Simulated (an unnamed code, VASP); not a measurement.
# The cost of calculations on MoBiP3

The system is a crystal of composition MoBiP3. A relaxation of cell and atoms at the r²SCAN+rVV10 level (10 atoms, 6×6×4 k mesh) needed 1.9 h in VASP, with 1 MPI rank on an Intel Xeon.

Starting cell: 10 atoms, space group P6_3/mmc, edges of 5.779, 5.779 and 6.138 Å, angles of 90°, 90° and 120°, 17.75 Å³ per atom. Relaxation of cell and atoms, computed with VASP 6.6.1. Settings: plane waves to 600 eV with PAW (Bi_d, Mo_sv, P); a 6×6×4 k mesh; no spin polarisation. r²SCAN+rVV10 took 1.9 h with 1 MPI rank on an Intel Xeon. Result: relaxed volume 18.14 Å³/atom, no gap.

The time of r²SCAN+rVV10 includes a first step with PBE, which took 2.8 min.

Starting cell: 10 atoms, space group P6_3/mmc, edges of 7.224, 7.224 and 6.435 Å, angles of 90°, 90° and 120°, 29.08 Å³ per atom. Relaxation of cell and atoms, computed with the unnamed code. Settings: plane waves to 420 eV with PAW; a 6×6×6 k mesh; no spin polarisation; PBEsol. Result: relaxed volume 17.75 Å³/atom, no gap.

Each step of the r²SCAN+rVV10 run was launched with `mpirun -np 1 vasp_std > vasp.out`.

Times are wall-clock times, each measured once on a host shared with other jobs, which makes it rough. The results hold for the settings shown, and need not be converged.
